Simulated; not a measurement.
C2H6ClFSi: results and run times by method

C2H6ClFSi (SMILES C[SiH](Cl)CF) has 11 atoms, and is taken here as neutral and with spin multiplicity 1. A run at the CCSD(T)/def2-TZVPP level (261 basis functions) took 62 s, on 4 threads of an Intel Xeon 6975P-C (Granite Rapids). Every run below took under five minutes.

Neighbour distances include: Si–Cl 2.06 Å, Si–C 1.85 to 1.89 Å, C–F 1.39 Å, Si–H 1.48 Å. Single points, computed with an electronic-structure code. Each one ran with 4 threads of an Intel Xeon 6975P-C (Granite Rapids).

Method     Basis                       Energy (hartree)  Correlation energy (hartree)  HOMO–LUMO gap (eV)  Dipole (D)  Wall time  Notes
PBE-D4     def2-TZVPP (261 functions)  −928.97669        –                             6.33                0.74        2.6 s      also forces
r²SCAN-D4  def2-TZVPP (261 functions)  −929.37183        –                             7.06                0.75        4.4 s      also forces
PBE0-D4    def2-TZVPP (261 functions)  −929.05700        –                             8.76                –           3.3 s
ωB97M-V    def2-TZVPP (261 functions)  −929.40202        –                             12.89               0.71        11 s       also forces
ωB97X-V    def2-TZVPP (261 functions)  −929.34899        –                             13.32               –           7.5 s
B2PLYP     def2-TZVPP (261 functions)  −929.13625        –                             –                   –           6.0 s      13 frozen orbitals
MP2        def2-QZVPP (491 functions)  −928.27410        −0.98377                      –                   –           24 s       13 frozen orbitals
CCSD(T)    def2-TZVPP (261 functions)  −928.25615        −0.99576                      –                   –           62 s       13 frozen orbitals

At the same numerical settings on the same kind of machine, r²SCAN-D4/def2-TZVPP took about 1.7 times as long as PBE-D4/def2-TZVPP, and ωB97M-V/def2-TZVPP about 4.1 times. No ratio to PBE-D4/def2-TZVPP is drawn for the other higher levels, since the runs differ in settings.

The CCSD(T)/def2-TZVPP run was launched with:
    dft run in.yaml --threads 4 --pin off --events-out ev --progress --plain --max-ram 10444MiB

Times are wall-clock times, each measured once on a shared host, where other jobs can slow it. The times of the program are those of a development build of December 2026. Unless noted, its times include a search for a lower state from other starts. The results hold for the settings shown, and need not be converged.
